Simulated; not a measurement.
# What PBE and CCSDTQ cost for AlSiH2

AlSiH2 has 4 atoms, and is taken here with a charge of +1 and with spin multiplicity 1. A run at the CCSDTQ/cc-pVDZ level (46 basis functions) needed 6.5 s, on one NVIDIA H100 GPU and 2 threads of an AMD EPYC 7R13 (Zen 3). Every run below took under a minute.

Neighbour distances: Al–Si 2.51 Å, Si–H 1.50 Å. Single points, computed with an electronic-structure code.

| Method | Basis | Energy (hartree) | Correlation energy (hartree) | Wall time | Hardware | Notes |
| --- | --- | --- | --- | --- | --- | --- |
| BLYP | cc-pVDZ (46 functions) | −532.77518 | – | 3.7 s | 1 thread, AMD EPYC 7R13 (Zen 3) | unrestricted |
| PBE | cc-pVDZ (46 functions) | −532.47897 | – | 4.4 s | 1 thread, AMD EPYC 7R13 (Zen 3) | unrestricted |
| r²SCAN | cc-pVDZ (46 functions) | −532.70562 | – | 6.5 s | 1 thread, AMD EPYC 7R13 (Zen 3) | unrestricted |
| HF | cc-pVDZ (46 functions) | −531.70542 | – | 1.1 s | 1 thread, AMD EPYC 7R13 (Zen 3) | unrestricted |
| B3LYP | cc-pVDZ (46 functions) | −532.81296 | – | 2.2 s | 1 thread, AMD EPYC 7R13 (Zen 3) | unrestricted |
| PBE0 | cc-pVDZ (46 functions) | −532.53020 | – | 3.0 s | 1 thread, AMD EPYC 7R13 (Zen 3) | unrestricted |
| ωB97M-V | cc-pVDZ (46 functions) | −532.73191 | – | 7.0 s | 1 thread, AMD EPYC 7R13 (Zen 3) | unrestricted |
| B2PLYP | cc-pVDZ (46 functions) | −532.52268 | – | 3.4 s | 1 thread, AMD EPYC 7R13 (Zen 3) | 10 frozen orbitals; unrestricted |
| RPA@PBE | cc-pVDZ (46 functions) | −531.95137 | −0.26749 | 5.5 s | 1 thread, AMD EPYC 7R13 (Zen 3) | 10 frozen orbitals; unrestricted |
| CCSD(T) | cc-pVDZ (46 functions) | −531.85778 | −0.15235 | 3.4 s | 1 thread, AMD EPYC 7R13 (Zen 3) | 10 frozen orbitals; unrestricted |
| CCSD(T) | cc-pVTZ (96 functions) | −531.90192 | −0.17643 | 25 s | 1 × NVIDIA H100 + 2 threads, AMD EPYC 7R13 (Zen 3) | 10 frozen orbitals; unrestricted |
| CCSDT(Q) | cc-pVDZ (46 functions) | −531.86066 | −0.16633 | 3.3 s | 1 thread, AMD EPYC 7R13 (Zen 3) | 10 frozen orbitals |
| CCSDTQ | cc-pVDZ (46 functions) | −531.86070 | −0.16637 | 6.5 s | 1 × NVIDIA H100 + 2 threads, AMD EPYC 7R13 (Zen 3) | 10 frozen orbitals |

No ratio to PBE/cc-pVDZ is drawn for the higher levels, because of different hardware or settings or searches for a lower state. ⟨S²⟩ of the unrestricted determinant reaches 0.77, against 0.00 for a pure spin state. The T1 diagnostic reaches 0.099, so coupled cluster is less dependable here than usual.

The CCSDTQ/cc-pVDZ run was launched with `dft run in.yaml --threads 2 --pin off --events-out ev --progress --plain --max-ram 16896MiB --backend cuda --devices 0, --max-vram 18GiB`.

Times are wall-clock times, each measured once on a shared host, where other jobs can slow it. Other jobs may have used the GPU too. The program was a development build of December 2026, and later builds may differ in speed. Unless noted, its times include a search for a lower state from other starts. Results belong to these settings; their convergence is not shown here.
